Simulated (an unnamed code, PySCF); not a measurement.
# Timings for C5H8F2: r²SCAN, CCSD(T) and more

C5H8F2 (SMILES FC1(F)CCCC1) has 15 atoms, and is taken here as neutral and with spin multiplicity 1. A run at the CCSD(T)/def2-SVP level (138 basis functions) needed 43 s in the unnamed code, on 2 threads of an Arm Neoverse V2.

Neighbour distances: C–F 1.37 to 1.38 Å, C–C 1.53 to 1.57 Å, C–H 1.11 Å. Single points, run with the unnamed code. Each one ran with 2 threads of an Arm Neoverse V2.

| Method | Basis | Energy (hartree) | Correlation energy (hartree) | Wall time | Notes |
| --- | --- | --- | --- | --- | --- |
| MP2 | def2-TZVPP (329 functions) | −394.38383 | −1.34010 | 12 s | 7 frozen orbitals |
| CCSD(T) | def2-SVP (138 functions) | −393.73346 | −1.15033 | 43 s | 7 frozen orbitals |

No cost ratio is given, since the runs differ in settings.

Another geometry was used too. Neighbour distances: C–F 1.37 Å, C–C 1.53 Å, C–H 1.09 Å. NMR calculation, run with PySCF 2.14.0 (with in-house routines). Settings: def2-SVPD (210 functions); density fitting; PBE0. Result: mean C shielding 142.1 ppm, mean H shielding 29.86 ppm, HOMO–LUMO gap 9.73 eV.

Another geometry was used too. Neighbour distances: C–F 1.36 to 1.37 Å, C–C 1.52 to 1.54 Å, C–H 1.09 Å. Single point, run with the unnamed code. Settings: def2-SVP (138 functions); no search from other starts. r²SCAN-D4 took 1.7 s on 4 threads of an Arm Neoverse V1. Result: energy −394.54495 hartree.

The CCSD(T)/def2-SVP run was launched with `dft run input.yaml --threads 2 --pin off --max-ram 5220MiB --events-out events.jsonl --progress --plain --runs-dir runs`.

Each time is the wall time of a single run on a shared host, where other jobs can slow it. The unnamed code was a development build of December 2026, and later builds may differ in speed. Unless noted, its times include a search for a lower state from other starts. The results hold for the settings shown, and need not be converged.
